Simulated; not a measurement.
# C2H10GeSn at 2 levels of theory: results, times and hardware

C2H10GeSn (SMILES C[CH2][SnH2][GeH3]) has 14 atoms, and is taken here as neutral and with spin multiplicity 1. A run at the r²SCAN-D4/def2-SVP level (136 basis functions) needed 4.8 s, on 2 threads of an Intel Xeon at 2.5 GHz (Skylake/Cascade Lake). Every run below took under ten seconds.

Neighbour distances include: Sn–Ge 2.57 Å, Sn–C 2.19 Å, C–C 1.51 Å, Sn–H 1.69 Å. Single points, computed with an electronic-structure code. Hardware for each run: 2 threads of an Intel Xeon at 2.5 GHz (Skylake/Cascade Lake).

| Method | Basis | Energy (hartree) | Wall time | Notes |
| --- | --- | --- | --- | --- |
| r²SCAN-D4 | def2-SVP (136 functions) | −2373.20344 | 4.8 s | no search from other starts; core potential |
| HF | STO-3G (65 functions) | −8095.75272 | 1.7 s |  |

No cost ratio is given, since the runs differ in settings.

The r²SCAN-D4/def2-SVP run was launched with `dft run input.yaml --threads 2 --pin off --max-ram 4350MiB --events-out events.jsonl --progress --plain --runs-dir runs`.

Times are wall-clock times, each measured once on a host shared with other jobs, which makes it rough. The times of the program are those of a development build of December 2026. Unless noted, its times include a search for a lower state from other starts. Results belong to these settings; their convergence is not shown here.
